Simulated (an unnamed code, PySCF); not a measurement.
How long does CCSD(T) take for C5H2ClFO2?

C5H2ClFO2 (SMILES O=c1occc(F)c1Cl) has 11 atoms, and is taken here as neutral and with spin multiplicity 1. A run at the CCSD(T)/def2-SVP level (140 basis functions) finished in 35 s in the unnamed code, on 4 threads of an Arm Neoverse V1.

Neighbour distances include: C–Cl 1.71 Å, C–F 1.31 Å, C–O 1.19 to 1.40 Å, C–C 1.35 to 1.46 Å. Single points, run with the unnamed code. Each run used 4 threads of an Arm Neoverse V1.

Method   Basis                       Energy (hartree)  Correlation energy (hartree)  Wall time  Notes
MP2      def2-TZVPP (318 functions)  −900.97922        −1.65429                      11 s       13 frozen orbitals
CCSD(T)  def2-SVP (140 functions)    −900.03086        −1.38830                      35 s       13 frozen orbitals

No ratio is drawn from the two times, since the runs differ in settings.

Another geometry was used too. Neighbour distances include: C–Cl 1.71 Å, C–F 1.33 Å, C–O 1.20 to 1.38 Å, C–C 1.35 to 1.46 Å. TDDFT calculation with polarisability, run with PySCF 2.14.0 (with in-house routines). Settings: def2-SVPD (212 functions); density fitting; PBE0 (6 singlets and 2 triplets). Result: lowest singlet excitation 4.54 eV, HOMO–LUMO gap 5.16 eV.

Neighbour distances include: C–Cl 1.71 Å, C–F 1.33 Å, C–O 1.20 to 1.38 Å, C–C 1.35 to 1.46 Å. Single point, run with the unnamed code. Settings: def2-SVP (140 functions); no search from other starts. r²SCAN-D4 took 1.9 s on 4 threads of an Arm Neoverse V1. Result: energy −901.47889 hartree.

The CCSD(T)/def2-SVP run was launched with:
    dft run input.yaml --threads 4 --pin off --max-ram 7830MiB --events-out events.jsonl --progress --plain --runs-dir runs

Times are wall-clock times, each measured once on a host shared with other jobs, which makes it rough. The times of the unnamed code are those of a development build of December 2026. Unless noted, its times include a search for a lower state from other starts. The results hold for the settings shown, and need not be converged.
